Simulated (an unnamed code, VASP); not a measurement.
RbCoF3 at 2 levels of theory: results, times and hardware

The system is a crystal of composition RbCoF3. A run at the r²SCAN+U level (5 atoms, 8×8×8 k mesh) needed 8.7 min in VASP, with 1 MPI rank on an AMD EPYC 7R13 (Zen 3).

Starting cell: 5 atoms, space group Pm-3m, edges of 4.014 Å, angles of 90°, 12.94 Å³ per atom. Relaxation of cell and atoms, computed with the unnamed code. Settings: plane waves to 420 eV with PAW; a 5×5×5 k mesh; spin-polarised; PBE+U (U = 5.58 eV on Co). Result: relaxed volume 14.95 Å³/atom, net moment 3.00 μB.

Another cell: 5 atoms, space group Pm-3m, edges of 4.107 Å, angles of 90°, 13.85 Å³ per atom. Single point with populations, computed with VASP 6.6.1. Settings: plane waves to 660 eV with PAW (Co, F, Rb_sv); an 8×8×8 k mesh; spin-polarised. r²SCAN+U (U = 3.32 eV on Co) took 8.7 min with 1 MPI rank on an AMD EPYC 7R13 (Zen 3). Result: no gap, pressure −1.0 GPa, net moment 3.00 μB.

The time of r²SCAN+U includes a first step with PBE, which took 2.1 min.

Each step of the r²SCAN+U run was launched with:
    mpirun -np 1 vasp_std > vasp.out

Times are wall-clock times, each measured once on a host shared with other jobs, which makes it rough. Results belong to these settings; their convergence is not shown here.
